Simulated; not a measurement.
# How long does r²SCAN take for BSiHClF2?

BSiHClF2 (SMILES F[SiH+]B(F)Cl) has 6 atoms, and is taken here with a charge of +1 and with spin multiplicity 1. A run at the r²SCAN-D4/def2-SVP level (83 basis functions) finished in 1.4 s, on 1 thread of an Intel Xeon 6975P-C (Granite Rapids).

Neighbour distances include: Si–F 1.58 Å, B–Cl 1.68 Å, B–Si 2.02 Å, B–F 1.31 Å. Single points, computed with an electronic-structure code. Each run used 1 thread of an Intel Xeon 6975P-C (Granite Rapids).

| Method | Basis | Energy (hartree) | HOMO–LUMO gap (eV) | Wall time | Notes |
| --- | --- | --- | --- | --- | --- |
| r²SCAN-D4 | def2-SVP (83 functions) | −974.06420 | 3.25 | 1.4 s | no search from other starts |
| HF | STO-3G (34 functions) | −961.09596 | – | 0.18 s |  |

No cost ratio is given, since the runs differ in settings.

The r²SCAN-D4/def2-SVP run was launched with `dft run input.yaml --threads 1 --pin off --max-ram 2610MiB --events-out events.jsonl --progress --plain --runs-dir runs`.

Times are wall-clock times, each measured once on a shared host, where other jobs can slow it. The program was a development build of December 2026, and later builds may differ in speed. Unless noted, its times include a search for a lower state from other starts. Results belong to these settings; their convergence is not shown here.
